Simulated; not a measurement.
# The cost of calculations on C3H3O

C3H3O (SMILES C=C=C=[OH+]) has 7 atoms, and is taken here with a charge of +1 and with spin multiplicity 1. A run at the CCSD(T)/def2-TZVPP level (166 basis functions) took 50 s, on 4 threads of an Intel Xeon 6975P-C (Granite Rapids). Every run below took under a minute.

Neighbour distances: C–O 1.16 Å, C–C 1.35 to 1.48 Å, O–H 1.16 Å, C–H 1.15 to 1.26 Å. The geometry need not be a minimum. Single points with forces, run with an electronic-structure code. Settings: def2-TZVPP (166 functions). Each one ran with 4 threads of an Intel Xeon 6975P-C (Granite Rapids).
- PBE-D4: 0.50 s; energy −190.71265 hartree
- r²SCAN-D4: 0.85 s; energy −190.81741 hartree
- LC-ωPBE: 0.70 s; energy −190.76868 hartree
- PBE0-D4: 0.70 s; energy −190.69857 hartree, HOMO–LUMO gap 4.14 eV
- ωB97M-V: 1.8 s; energy −190.84728 hartree
- CCSD(T) (4 frozen orbitals): 50 s; energy −190.53483 hartree, correlation energy −0.74358 hartree

On like hardware and at like settings, CCSD(T) took about 29 times as long as ωB97M-V.

The CCSD(T) run was launched with `dft run in.yaml --threads 4 --pin off --events-out ev --progress --plain --max-ram 5222MiB`.

Each time is the wall time of a single run on a host shared with other jobs, which makes it rough. The program was a development build of December 2026, and later builds may differ in speed. Unless noted, its times include a search for a lower state from other starts. Results belong to these settings; their convergence is not shown here.
